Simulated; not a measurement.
# C3H4Si at 6 levels of theory: results, times and hardware

C3H4Si has 8 atoms, and is taken here as neutral and with spin multiplicity 1. A run at the CCSD(T)/def2-TZVPP level (191 basis functions) took 49 s, on 2 threads of an Arm Neoverse V2.

Neighbour distances: Si–C 1.68 Å, C–C 1.35 to 1.39 Å, Si–H 1.50 Å, C–H 1.08 to 1.09 Å. Single points, run with an electronic-structure code. Settings: def2-TZVPP (191 functions). Each one ran with 2 threads of an Arm Neoverse V2.
- PBE-D4: 2.1 s; energy −405.82020 hartree
- r²SCAN-D4: 3.7 s; energy −406.01651 hartree
- B3LYP-D4: 2.4 s; energy −406.15110 hartree
- PBE0-D4: 2.4 s; energy −405.84554 hartree, HOMO–LUMO gap 3.19 eV
- ωB97M-V: 8.0 s; energy −406.03194 hartree
- CCSD(T) (8 frozen orbitals): 49 s; energy −405.40434 hartree, correlation energy −0.65425 hartree

With matching settings and hardware, r²SCAN-D4 took about 1.7 times as long as PBE-D4, ωB97M-V about 3.8 times and CCSD(T) about 23 times. The T1 diagnostic reaches 0.047, so coupled cluster is less dependable here than usual.

The CCSD(T) run was launched with `dft run in.yaml --threads 2 --pin off --events-out ev --progress --plain --max-ram 4352MiB`.

Each time is the wall time of a single run on a shared host, where other jobs can slow it. The times of the program are those of a development build of December 2026. Unless noted, its times include a search for a lower state from other starts. The results hold for the settings shown, and need not be converged.
